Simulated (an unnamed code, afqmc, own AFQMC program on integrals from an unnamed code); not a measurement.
# AlBH3 at 12 levels of theory: results, times and hardware

AlBH3 has 5 atoms, and is taken here as neutral and with spin multiplicity 2. A run at the CCSDT(Q)/cc-pVDZ level (47 basis functions) finished in 51 s in the unnamed code, on 1 thread of an Arm Neoverse N1.

Neighbour distances: Al–B 1.99 Å, Al–H 1.59 Å, B–H 1.20 Å. Single points, computed with the unnamed code.

| Method | Basis | Energy (hartree) | Correlation energy (hartree) | Wall time | Hardware | Notes |
| --- | --- | --- | --- | --- | --- | --- |
| PBE | cc-pVDZ (47 functions) | −268.79573 | – | 3.2 s | 1 thread, Arm Neoverse N1 | unrestricted |
| r²SCAN | cc-pVDZ (47 functions) | −268.93632 | – | 4.7 s | 1 thread, Arm Neoverse N1 | unrestricted |
| HF | cc-pVDZ (47 functions) | −268.26031 | – | 0.87 s | 1 thread, Arm Neoverse N1 | unrestricted |
| B3LYP | cc-pVDZ (47 functions) | −269.01267 | – | 2.7 s | 1 thread, Arm Neoverse N1 | unrestricted |
| PBE0 | cc-pVDZ (47 functions) | −268.82996 | – | 2.7 s | 1 thread, Arm Neoverse N1 | unrestricted |
| ωB97M-V | cc-pVDZ (47 functions) | −268.93684 | – | 12 s | 1 thread, Arm Neoverse N1 | unrestricted |
| PBE-QIDH | cc-pVDZ (47 functions) | −268.72209 | – | 3.7 s | 1 thread, Arm Neoverse N1 | 6 frozen orbitals; unrestricted |
| MP2 | 6-31G (28 functions) | −268.30417 | −0.08600 | 1.7 s | 1 thread, Arm Neoverse N1 | 6 frozen orbitals; restricted open-shell; also forces |
| RPA@PBE | cc-pVDZ (47 functions) | −268.54802 | −0.30416 | 6.5 s | 1 thread, Arm Neoverse N1 | 6 frozen orbitals; unrestricted |
| CCSD(T) | cc-pVDZ (47 functions) | −268.44054 | −0.18023 | 4.4 s | 1 thread, Arm Neoverse N1 | 6 frozen orbitals; unrestricted |
| CCSD(T) | cc-pVTZ (106 functions) | −268.48772 | −0.21104 | 9.0 s | 1 × NVIDIA H100 + 2 threads, AMD EPYC 7R13 (Zen 3) | 6 frozen orbitals; unrestricted; also forces |
| CCSDT(Q) | cc-pVDZ (47 functions) | −268.44203 | −0.18172 | 51 s | 1 thread, Arm Neoverse N1 | 6 frozen orbitals; unrestricted |

No ratio to PBE/cc-pVDZ is drawn for the higher levels, because of different hardware or settings or searches for a lower state. CCSDT(Q)/cc-pVDZ lies 1.49 millihartree below CCSD(T)/cc-pVDZ.

The geometry is the same as above. Single point, computed with afqmc (an in-house AFQMC program). Settings: cc-pVDZ (47 functions); unrestricted; 9 correlated electrons; integrals made beforehand. AFQMC/CISD (phaseless, with the CISD trial state; statistical error 0.29 millihartree) result: energy −268.44201 hartree.

The CCSDT(Q)/cc-pVDZ run was launched with `dft run in.yaml --threads 1 --pin off --events-out ev --progress --plain --max-ram 2393MiB`.

Each time is the wall time of a single run on a host shared with other jobs, which makes it rough. Other jobs may have used the GPU too. The unnamed code was a development build of December 2026, and later builds may differ in speed. Unless noted, its times include a search for a lower state from other starts. Results belong to these settings; their convergence is not shown here.
